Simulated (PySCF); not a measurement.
# C10H12O at 2 levels of theory: results, times and hardware

C10H12O (SMILES Cc1cc(C)c(C=O)cc1C) has 23 atoms, and is taken here as neutral and with spin multiplicity 1. An NMR calculation at the PBE0/pcSseg-1 level (247 basis functions) took 60 s in PySCF, on 1 thread of an Arm Neoverse V2. Every run below took under five minutes.

Neighbour distances: C–O 1.21 Å, C–C 1.38 to 1.50 Å, C–H 1.08 to 1.11 Å. NMR calculation with field gradients, run with PySCF 2.14.0 (with in-house routines). Settings: pcSseg-1 (247 functions); density fitting; continuum solvent, chloroform. PBE0 took 60 s on 1 thread of an Arm Neoverse V2. Result: mean C shielding 74.1 ppm, mean H shielding 27.61 ppm, HOMO–LUMO gap 5.33 eV.

Another geometry was used too. Neighbour distances: C–O 1.21 Å, C–C 1.38 to 1.50 Å, C–H 1.09 to 1.11 Å. Single point, run with PySCF 2.14.0 (with in-house routines). Settings: pcseg-1 (214 functions); density fitting; continuum solvent, acetonitrile. ωB97X took 31 s on 1 thread of an Arm Neoverse V2. Result: energy −463.31934 hartree, HOMO–LUMO gap 9.34 eV, dipole 4.96 D.

Each time is the wall time of a single run on a shared host, where other jobs can slow it. Results belong to these settings; their convergence is not shown here.
